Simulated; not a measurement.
# The cost of calculations on C6H5FOS

C6H5FOS (SMILES Cc1csc(F)cc1=O) has 14 atoms, and is taken here as neutral and with spin multiplicity 1. A run at the CCSD(T)/def2-SVP level (155 basis functions) needed 61 s, on 4 threads of an Arm Neoverse V1. Every run below took under five minutes.

Neighbour distances include: C–S 1.74 to 1.75 Å, C–F 1.34 Å, C–O 1.24 Å, C–C 1.36 to 1.50 Å. Single points, computed with an electronic-structure code. Each run used 4 threads of an Arm Neoverse V1.

| Method | Basis | Energy (hartree) | Correlation energy (hartree) | Wall time | Notes |
| --- | --- | --- | --- | --- | --- |
| MP2 | def2-TZVPP (360 functions) | −803.68212 | −1.59752 | 15 s | 13 frozen orbitals |
| CCSD(T) | def2-SVP (155 functions) | −802.84989 | −1.37850 | 61 s | 13 frozen orbitals |

No cost ratio is given, since the runs differ in settings.

Another geometry was used too. Neighbour distances include: C–S 1.73 Å, C–F 1.34 Å, C–O 1.22 Å, C–C 1.34 to 1.50 Å. Single point, computed with an electronic-structure code. Settings: def2-SVP (155 functions); no search from other starts. r²SCAN-D4 took 2.5 s on 4 threads of an Arm Neoverse V1. Result: energy −804.21942 hartree.

The CCSD(T)/def2-SVP run was launched with `dft run input.yaml --threads 4 --pin off --max-ram 7830MiB --events-out events.jsonl --progress --plain --runs-dir runs`.

Each time is the wall time of a single run on a shared host, where other jobs can slow it. The program was a development build of December 2026, and later builds may differ in speed. Unless noted, its times include a search for a lower state from other starts. Results belong to these settings; their convergence is not shown here.
